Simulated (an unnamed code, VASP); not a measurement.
# The cost of calculations on RuB2

The system is a crystal of composition RuB2. A relaxation of cell and atoms at the r²SCAN level (3 atoms, 6×6×6 k mesh) finished in 8.7 s in the unnamed code, on 1 thread of an Arm Neoverse V1.

Starting cell: 3 atoms, space group P6/mmm, edges of 3.069, 3.069 and 3.259 Å, angles of 90°, 90° and 120°, 8.86 Å³ per atom. Relaxation of cell and atoms, computed with the unnamed code. Settings: plane waves to 500 eV with PAW; a 6×6×6 k mesh; no spin polarisation. r²SCAN took 8.7 s on 1 thread of an Arm Neoverse V1. Result: relaxed volume 8.54 Å³/atom, no gap.

Starting cell: 3 atoms, space group P6/mmm, edges of 3.017, 3.017 and 3.288 Å, angles of 90°, 90° and 120°, 8.64 Å³ per atom. Relaxation of cell and atoms, computed with VASP 6.6.1. Settings: plane waves to 500 eV with PAW (B, Ru_pv); an 18×18×14 k mesh; no spin polarisation; PBE. Result: relaxed volume 8.64 Å³/atom, no gap.

The r²SCAN run was launched with `dft run input.yaml --threads 1 --pin off --max-ram 2560MiB --backend cpu --events-out ev --progress --plain --runs-dir out`.

Times are wall-clock times, each measured once on a host shared with other jobs, which makes it rough. The unnamed code was a development build of December 2026, and later builds may differ in speed. The results hold for the settings shown, and need not be converged.
